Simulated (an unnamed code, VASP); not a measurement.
# The cost of calculations on Mg32O33

The system is a supercell of composition Mg32O33 with a charge of −2 per cell. A run at the HSE06 level (65 atoms, 1×1×1 shifted k mesh) needed 39 s in the unnamed code, on one NVIDIA H100 GPU and 2 threads of an AMD EPYC 7R13 (Zen 3).

Cell: 65 atoms, edges of 8.429 Å, angles of 90°, 9.21 Å³ per atom. Single points with forces, populations and analysis of states, computed with the unnamed code. Settings: a 1×1×1 shifted k mesh; no spin polarisation; symmetry off. Each one ran with one NVIDIA H100 GPU and 2 threads of an AMD EPYC 7R13 (Zen 3).
- r²SCAN (plane waves to 500 eV with PAW): 13 s; gap 4.15 eV, largest force 0.118 eV/Å
- HSE06 (plane waves to 420 eV with PAW): 39 s; gap 5.14 eV, largest force 0.132 eV/Å

No cost ratio is given, since the runs differ in settings.

The cell is the same as above. Single points with forces and stress, run with VASP 6.6.1. Settings: plane waves to 520 eV with PAW (Mg, O); a 1×1×1 shifted k mesh; no spin polarisation; symmetry off.
- PBEsol (also fields on a grid): largest force 0.027 eV/Å
- r²SCAN: largest force 0.132 eV/Å

The HSE06 run was launched with `dft run in.yaml --threads 2 --pin off --max-ram 30400MiB --runs-dir r --events-out ev --progress --plain --backend cuda --devices 0, --max-vram 18GiB`.

Times are wall-clock times, each measured once on a host shared with other jobs, which makes it rough. Other jobs may have used the GPU too. The times of the unnamed code are those of a development build of December 2026. Gaps lie between the cell's highest filled and lowest empty level on the k mesh. The 1×1×1 mesh is coarse, and a denser one would cost more. The results hold for the settings shown, and need not be converged.
